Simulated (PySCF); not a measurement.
# The cost of calculations on C3H8BrFSi

C3H8BrFSi (SMILES CC([SiH3])C(F)Br) has 14 atoms, and is taken here as neutral and with spin multiplicity 1. An NMR calculation at the B97-2/pcSseg-1 level (173 basis functions) finished in 20 s in PySCF, on 1 thread of an AMD EPYC 7B13 (Zen 3). Every run below took under a minute.

Neighbour distances include: C–Br 1.98 Å, Si–C 1.93 Å, C–F 1.35 Å, C–C 1.51 to 1.54 Å. NMR calculation, computed with PySCF 2.14.0 (with in-house routines). Settings: pcSseg-1 (173 functions); density fitting; continuum solvent, cyclohexane. B97-2 took 20 s on 1 thread of an AMD EPYC 7B13 (Zen 3). Result: mean C shielding 125.8 ppm, mean H shielding 28.62 ppm, HOMO–LUMO gap 7.28 eV.

The geometry is the same as above. Single point, computed with PySCF 2.14.0 (with in-house routines). Settings: pcseg-1 (141 functions); density fitting; continuum solvent, cyclohexane. CAM-B3LYP took 10 s on 1 thread of an AMD EPYC 7B13 (Zen 3). Result: energy −3082.29506 hartree, HOMO–LUMO gap 10.09 eV, dipole 1.83 D.

Times are wall-clock times, each measured once on a shared host, where other jobs can slow it. The results hold for the settings shown, and need not be converged.
